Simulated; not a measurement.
# Timings for C2H6BNO: r²SCAN, CCSD(T) and more

C2H6BNO (SMILES BC1OC1N) has 11 atoms, and is taken here as neutral and with spin multiplicity 1. A run at the CCSD(T)/def2-SVP level (100 basis functions) took 6.6 s, on 2 threads of an Intel Xeon 6975P-C (Granite Rapids). Every run below took under ten seconds.

Neighbour distances include: C–O 1.41 to 1.47 Å, C–N 1.41 Å, C–C 1.52 Å, B–C 1.54 Å. Single points, computed with an electronic-structure code. Each one ran with 2 threads of an Intel Xeon 6975P-C (Granite Rapids).

| Method | Basis | Energy (hartree) | Correlation energy (hartree) | Wall time | Notes |
| --- | --- | --- | --- | --- | --- |
| MP2 | def2-TZVPP (239 functions) | −234.12287 | −0.87940 | 4.5 s | 5 frozen orbitals |
| CCSD(T) | def2-SVP (100 functions) | −233.74725 | −0.77556 | 6.6 s | 5 frozen orbitals |

No cost ratio is given, since the runs differ in settings.

Another geometry was used too. Neighbour distances include: C–O 1.38 to 1.43 Å, C–N 1.41 Å, C–C 1.49 Å, B–C 1.55 Å. Single point, run with an electronic-structure code. Settings: def2-SVP (100 functions); no search from other starts. r²SCAN-D4 took 0.84 s on 2 threads of an Intel Xeon 6975P-C (Granite Rapids). Result: energy −234.26212 hartree, HOMO–LUMO gap 3.66 eV.

The CCSD(T)/def2-SVP run was launched with `dft run input.yaml --threads 2 --pin off --max-ram 5220MiB --events-out events.jsonl --progress --plain --runs-dir runs`.

Times are wall-clock times, each measured once on a host shared with other jobs, which makes it rough. The times of the program are those of a development build of December 2026. Unless noted, its times include a search for a lower state from other starts. Results belong to these settings; their convergence is not shown here.
